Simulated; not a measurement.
# How long does CCSD(T) take for SnH2S2F2?

SnH2S2F2 (SMILES [F][Sn]([F])([SH])[SH]) has 7 atoms, and is taken here as neutral and with spin multiplicity 1. A run at the CCSD(T)/def2-SVP level (100 basis functions) finished in 55 s, on 1 thread of an Arm Neoverse V2.

Neighbour distances: Sn–S 2.36 Å, Sn–F 1.90 to 1.91 Å, S–H 1.35 Å. Single points, computed with an electronic-structure code. Settings: def2-SVP (100 functions); core potential. Hardware for each run: 1 thread of an Arm Neoverse V2.

| Method | Energy (hartree) | Correlation energy (hartree) | HOMO–LUMO gap (eV) | Wall time | Notes |
| --- | --- | --- | --- | --- | --- |
| PBE | −1210.73043 | – | 3.87 | 8.7 s |  |
| SVWN5 | −1206.92919 | – | 3.71 | 5.7 s |  |
| r²SCAN | −1211.21382 | – | 4.38 | 20 s |  |
| HF | −1208.14338 | – | 12.92 | 4.2 s |  |
| BHLYP | −1211.11244 | – | 8.24 | 13 s |  |
| PBE0 | −1210.80342 | – | 6.09 | 12 s |  |
| ωB97M-V | −1211.12536 | – | 10.37 | 2.0 min |  |
| B2PLYP | −1210.56353 | – | – | 18 s | 16 frozen orbitals |
| MP2 | −1208.88426 | −0.74087 | – | 5.4 s | 16 frozen orbitals |
| RPA@PBE | −1209.23289 | −1.15749 | – | 18 s | 16 frozen orbitals |
| CCSD(T) | −1208.93830 | −0.79492 | – | 55 s | 16 frozen orbitals |

At the same numerical settings on the same kind of machine, ωB97M-V took about 14 times as long as PBE, B2PLYP about 2.1 times and MP2 about 0.62 times. A ratio under one can come from fewer iterations or a quieter host. No ratio to PBE is drawn for RPA@PBE or CCSD(T), since the runs differ in settings. MP2 gives 93 % of the correlation energy of CCSD(T).

The CCSD(T) run was launched with `dft run in.yaml --threads 1 --pin off --max-ram 2610MiB --events-out events.jsonl --progress --plain --runs-dir runs`.

Each time is the wall time of a single run on a shared host, where other jobs can slow it. The program was a development build of December 2026, and later builds may differ in speed. Unless noted, its times include a search for a lower state from other starts. The results hold for the settings shown, and need not be converged.
